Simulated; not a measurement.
# Be3S2 at 4 levels of theory: results, times and hardware

Be3S2 has 5 atoms, and is taken here with a charge of −1 and with spin multiplicity 2. A run at the CCSD(T)/def2-TZVPD level (158 basis functions) needed 74 s, on 4 threads of an Arm Neoverse V2, building on an earlier run.

Neighbour distances: Be–S 1.90 to 1.93 Å, Be–Be 2.05 to 2.21 Å. Single points, computed with an electronic-structure code. Settings: def2-TZVPD (158 functions); unrestricted; no search from other starts; started from an earlier run. Each run used 4 threads of an Arm Neoverse V2.

| Method | Energy (hartree) | Correlation energy (hartree) | Wall time | Notes |
| --- | --- | --- | --- | --- |
| PBE-D4 | −840.39189 | – | 2.1 s |  |
| r²SCAN-D4 | −840.74011 | – | 5.5 s |  |
| PBE0-D4 | −840.46917 | – | 3.0 s |  |
| CCSD(T) | −839.76465 | −0.62534 | 74 s | 10 frozen orbitals |

No ratio to PBE-D4 is drawn for r²SCAN-D4, PBE0-D4 or CCSD(T), because of different settings or a start from an earlier run. The highest filled level lies above zero in at least one run, where the extra charge is then held only by the finite basis.

The CCSD(T) run was launched with `dft run in.yaml --threads 4 --pin off --events-out ev --progress --plain --max-ram 3916MiB`.

Each time is the wall time of a single run on a shared host, where other jobs can slow it. The times of the program are those of a development build of December 2026. The results hold for the settings shown, and need not be converged.
